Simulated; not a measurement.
# C5H6OSeSi at 3 levels of theory: results, times and hardware

C5H6OSeSi (SMILES O=Cc1cc([SiH3])c[se]1) has 14 atoms, and is taken here as neutral and with spin multiplicity 1. A run at the CCSD(T)/def2-SVP level (164 basis functions) finished in 2.4 min, on 2 threads of an Intel Xeon at 2.7 GHz.

Neighbour distances include: C–Se 1.84 to 1.87 Å, Si–C 1.88 Å, C–O 1.21 Å, C–C 1.38 to 1.47 Å. Single points, run with an electronic-structure code. Each one ran with 2 threads of an Intel Xeon at 2.7 GHz.

| Method | Basis | Energy (hartree) | Correlation energy (hartree) | Wall time | Notes |
| --- | --- | --- | --- | --- | --- |
| MP2 | def2-TZVPP (360 functions) | −2957.96293 | −1.41488 | 46 s | 20 frozen orbitals |
| CCSD(T) | def2-SVP (164 functions) | −2957.10061 | −1.25667 | 2.4 min | 20 frozen orbitals |

No ratio is drawn from the two times, since the runs differ in settings.

Another geometry was used too. Neighbour distances include: C–Se 1.85 to 1.88 Å, Si–C 1.89 Å, C–O 1.21 Å, C–C 1.37 to 1.45 Å. Single point, computed with an electronic-structure code. Settings: def2-SVP (164 functions); no search from other starts. r²SCAN-D4 took 6.0 s on 2 threads of an Intel Xeon at 2.7 GHz. Result: energy −2959.62125 hartree, HOMO–LUMO gap 3.28 eV.

The CCSD(T)/def2-SVP run was launched with `dft run input.yaml --threads 2 --pin off --max-ram 5220MiB --events-out events.jsonl --progress --plain --runs-dir runs`.

Each time is the wall time of a single run on a host shared with other jobs, which makes it rough. The program was a development build of December 2026, and later builds may differ in speed. Unless noted, its times include a search for a lower state from other starts. Results belong to these settings; their convergence is not shown here.
